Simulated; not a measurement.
# How long does CCSD(T) take for CAlClFN?

CAlClFN has 5 atoms, and is taken here as neutral and with spin multiplicity 1. A run at the CCSD(T)/def2-SVP level (78 basis functions) needed 2.5 s, on 1 thread of an Intel Xeon 6975P-C (Granite Rapids). Every run below took under ten seconds.

Neighbour distances: Al–Cl 2.06 Å, Al–F 1.65 Å, Al–N 1.79 Å, C–N 1.18 Å. Single points, run with an electronic-structure code. Settings: def2-SVP (78 functions). Each one ran with 1 thread of an Intel Xeon 6975P-C (Granite Rapids).

| Method | Energy (hartree) | Correlation energy (hartree) | Wall time | Notes |
| --- | --- | --- | --- | --- |
| PBE | −894.56482 | – | 0.87 s |  |
| r²SCAN | −894.95217 | – | 2.0 s |  |
| HF | −892.97248 | – | 0.46 s |  |
| B3LYP | −895.13305 | – | 1.2 s |  |
| PBE0-D4 | −894.63201 | – | 1.2 s |  |
| ωB97M-V | −895.02712 | – | 5.1 s |  |
| MP2 | −893.59970 | −0.62722 | 0.83 s | 13 frozen orbitals |
| CCSD(T) | −893.64246 | −0.66997 | 2.5 s | 13 frozen orbitals |

No ratio to PBE is drawn for the higher levels, because of different settings or a very short run. MP2 gives 94 % of the correlation energy of CCSD(T).

The CCSD(T) run was launched with `dft run in.yaml --threads 1 --pin off --max-ram 3480MiB --events-out events.jsonl --progress --plain --runs-dir runs`.

Times are wall-clock times, each measured once on a host shared with other jobs, which makes it rough. The program was a development build of December 2026, and later builds may differ in speed. Unless noted, its times include a search for a lower state from other starts. Results belong to these settings; their convergence is not shown here.
